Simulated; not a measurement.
# What r²SCAN and HSE06 cost for Ga47N47

The system is a supercell of composition Ga47N47 with a charge of +1 per cell. A run at the HSE06 level (94 atoms, 1×1×1 shifted k mesh) needed 77 s, on one NVIDIA GB200 GPU and 8 threads of an Arm Neoverse V2. Every run below took under five minutes.

Cell: 94 atoms, edges of 9.548, 11.025 and 10.371 Å, angles of 90°, 11.61 Å³ per atom. Single points with forces, populations and analysis of states, computed with an electronic-structure code. Settings: a 1×1×1 shifted k mesh; spin-polarised; symmetry off; total moment held. Each run used one NVIDIA GB200 GPU and 8 threads of an Arm Neoverse V2.

| Method | Basis | Gap (eV) | Largest force (eV/Å) | Net moment (μB) | Wall time |
| --- | --- | --- | --- | --- | --- |
| r²SCAN | PAW, 500 eV | 0.25 | 0.138 | 1.00 | 7.3 s |
| HSE06 | PAW, 420 eV | 0.72 | 0.576 | 1.00 | 77 s |

No ratio is drawn from the two times, since the runs differ in settings. At one k point in this cell, the results of HSE06 may be off.

The HSE06 run was launched with `dft run in.yaml --threads 8 --pin off --max-ram 118750MiB --runs-dir r --events-out ev --progress --plain --backend cuda --devices 0, --max-vram 170GiB`.

Times are wall-clock times, each measured once on a host shared with other jobs, which makes it rough. Other jobs may have used the GPU too. The times of the program are those of a development build of December 2026. With spin, its times can include a search for a lower state. Gaps lie between the cell's highest filled and lowest empty level on the k mesh. Results belong to these settings; their convergence is not shown here.
